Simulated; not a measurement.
The cost of calculations on C3H4N4

C3H4N4 (SMILES C=Nc1nc[nH]n1) has 11 atoms, and is taken here as neutral and with spin multiplicity 1. A run at the CCSD(T)/def2-SVP level (118 basis functions) finished in 1.7 min, on 2 threads of an AMD EPYC (Zen 3).

Neighbour distances: N–N 1.34 Å, C–N 1.28 to 1.38 Å, N–H 1.02 Å, C–H 1.09 to 1.11 Å. Single points, computed with an electronic-structure code. Each run used 2 threads of an AMD EPYC (Zen 3).

Method   Basis                       Energy (hartree)  Correlation energy (hartree)  Wall time  Notes
MP2      def2-TZVPP (273 functions)  −335.07329        −1.26473                      55 s       7 frozen orbitals
CCSD(T)  def2-SVP (118 functions)    −334.53144        −1.10624                      1.7 min    7 frozen orbitals

No ratio is drawn from the two times, since the runs differ in settings.

Another geometry was used too. Neighbour distances: N–N 1.33 Å, C–N 1.26 to 1.37 Å, N–H 1.01 Å, C–H 1.07 to 1.09 Å. Single point, computed with an electronic-structure code. Settings: def2-SVP (118 functions); no search from other starts. r²SCAN-D4 took 11 s on 2 threads of an AMD EPYC (Zen 3). Result: energy −335.25985 hartree, HOMO–LUMO gap 4.32 eV.

The CCSD(T)/def2-SVP run was launched with:
    dft run input.yaml --threads 2 --pin off --max-ram 5220MiB --events-out events.jsonl --progress --plain --runs-dir runs

Each time is the wall time of a single run on a shared host, where other jobs can slow it. The program was a development build of December 2026, and later builds may differ in speed. Unless noted, its times include a search for a lower state from other starts. The results hold for the settings shown, and need not be converged.
